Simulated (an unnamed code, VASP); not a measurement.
# Rb2YF6: results and run times by method

The system is a crystal of composition Rb2YF6. A run at the r²SCAN level (9 atoms, 5×5×6 k mesh) needed 7.9 min in VASP, with 1 MPI rank on an AMD EPYC 9R45 (Zen 5).

Cell: 9 atoms, space group P-3m1, edges of 5.667, 5.667 and 4.239 Å, angles of 90°, 90° and 120°, 13.10 Å³ per atom. Single point with forces, stress and fields on a grid, run with VASP 6.6.1. Settings: plane waves to 660 eV with PAW (F, Rb_sv, Y_sv); a 5×5×6 k mesh; no spin polarisation. r²SCAN took 7.9 min with 1 MPI rank on an AMD EPYC 9R45 (Zen 5). Result: no gap, pressure 19.9 GPa, largest force 0.023 eV/Å.

The time of r²SCAN includes a first step with PBE, which took 98 s.

Another cell: 9 atoms, space group P-3m1, edges of 6.237, 6.237 and 4.880 Å, angles of 90°, 90° and 120°, 18.27 Å³ per atom. Single point with forces and stress, computed with the unnamed code. Settings: plane waves to 420 eV with PAW; a 4×4×4 k mesh; no spin polarisation; PBEsol. Result: no gap, pressure 5.0 GPa, largest force 1.515 eV/Å.

The forces show that the atoms are well away from equilibrium.

Each step of the r²SCAN run was launched with `mpirun -np 1 vasp_std > vasp.out`.

Each time is the wall time of a single run on a host shared with other jobs, which makes it rough. Results belong to these settings; their convergence is not shown here.
